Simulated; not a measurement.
# Timings for CH2AgB: HF and r²SCAN

CH2AgB has 5 atoms, and is taken here as neutral and with spin multiplicity 3, which need not be its ground state. A run at the r²SCAN-D4/def2-SVP level (69 basis functions) took 2.0 s, on 1 thread of an Intel Xeon 6975P-C (Granite Rapids). Every run below took under ten seconds.

Neighbour distances: Ag–C 2.74 Å, B–C 1.40 Å, C–H 1.09 Å. Single points, computed with an electronic-structure code. Settings: unrestricted. Hardware for each run: 1 thread of an Intel Xeon 6975P-C (Granite Rapids).

| Method | Basis | Energy (hartree) | Wall time | Notes |
| --- | --- | --- | --- | --- |
| r²SCAN-D4 | def2-SVP (69 functions) | −210.89944 | 2.0 s | no search from other starts; core potential |
| HF | STO-3G (39 functions) | −5209.30722 | 6.3 s |  |

No cost ratio is given, since the runs differ in settings. ⟨S²⟩ of the unrestricted determinant reaches 2.50, against 2.00 for a pure spin state.

The r²SCAN-D4/def2-SVP run was launched with `dft run input.yaml --threads 1 --pin off --max-ram 2610MiB --events-out events.jsonl --progress --plain --runs-dir runs`.

Times are wall-clock times, each measured once on a host shared with other jobs, which makes it rough. The times of the program are those of a development build of December 2026. Unless noted, its times include a search for a lower state from other starts. Results belong to these settings; their convergence is not shown here.
